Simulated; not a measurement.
# Ba5Ge2N6: results and run times by method

The system is a periodic cell of composition Ba5Ge2N6. A run at the r²SCAN level (26 atoms, 5×5×2 k mesh) took 2.4 min, on 2 threads of an Arm Neoverse V2. Every run below took under five minutes.

Cell: 26 atoms, space group C2/c, edges of 6.470, 6.470 and 14.378 Å, angles of 97.8°, 97.8° and 67.1°, 21.05 Å³ per atom. Single points with forces, stress, populations and field gradients, computed with an electronic-structure code. Settings: a 5×5×2 k mesh; no spin polarisation. Each run used 2 threads of an Arm Neoverse V2.
- PBE (plane waves to 420 eV with PAW): 73 s; gap 1.25 eV, pressure −1.2 GPa, largest force 0.174 eV/Å
- r²SCAN (plane waves to 500 eV with PAW): 2.4 min; gap 1.55 eV, pressure −2.9 GPa, largest force 0.345 eV/Å

No ratio is drawn from the two times, since the runs differ in settings.

The r²SCAN run was launched with `dft run input.yaml --threads 2 --pin off --max-ram 5120MiB --backend cpu --events-out ev --progress --plain --runs-dir out`.

Times are wall-clock times, each measured once on a shared host, where other jobs can slow it. The program was a development build of December 2026, and later builds may differ in speed. Gaps are read on the k mesh, which can miss the band edges. Results belong to these settings; their convergence is not shown here.
